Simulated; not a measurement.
# The cost of calculations on Zr3TiO8

The system is a crystal of composition Zr3TiO8. A relaxation of cell and atoms at the r²SCAN level (12 atoms, 6×4×6 k mesh) needed 2.6 min, on 2 threads of an Intel Xeon Platinum 8488C (Sapphire Rapids). Every run below took under five minutes.

Starting cell: 12 atoms, space group C222, edges of 5.592, 5.592 and 5.912 Å, angles of 90°, 118.2° and 90°, 13.58 Å³ per atom. Relaxation of cell and atoms, computed with an electronic-structure code. Settings: plane waves to 500 eV with PAW; a 6×4×6 k mesh; no spin polarisation. r²SCAN took 2.6 min on 2 threads of an Intel Xeon Platinum 8488C (Sapphire Rapids). Result: relaxed volume 13.60 Å³/atom, gap 3.40 eV.

Starting cell: 12 atoms, space group C222, edges of 5.619, 5.619 and 5.952 Å, angles of 90°, 118.2° and 90°, 13.81 Å³ per atom. Relaxation of cell and atoms, run with an electronic-structure code. Settings: plane waves to 420 eV with PAW; a 6×6×6 k mesh; no spin polarisation. PBE took 3.6 min on 2 threads of an Arm Neoverse V2. Result: relaxed volume 13.83 Å³/atom, gap 2.93 eV.

The r²SCAN run was launched with `dft run input.yaml --threads 2 --pin off --max-ram 5120MiB --backend cpu --events-out ev --progress --plain --runs-dir out`.

Each time is the wall time of a single run on a host shared with other jobs, which makes it rough. The program was a development build of December 2026, and later builds may differ in speed. Gaps are read on the k mesh, which can miss the band edges. The results hold for the settings shown, and need not be converged.
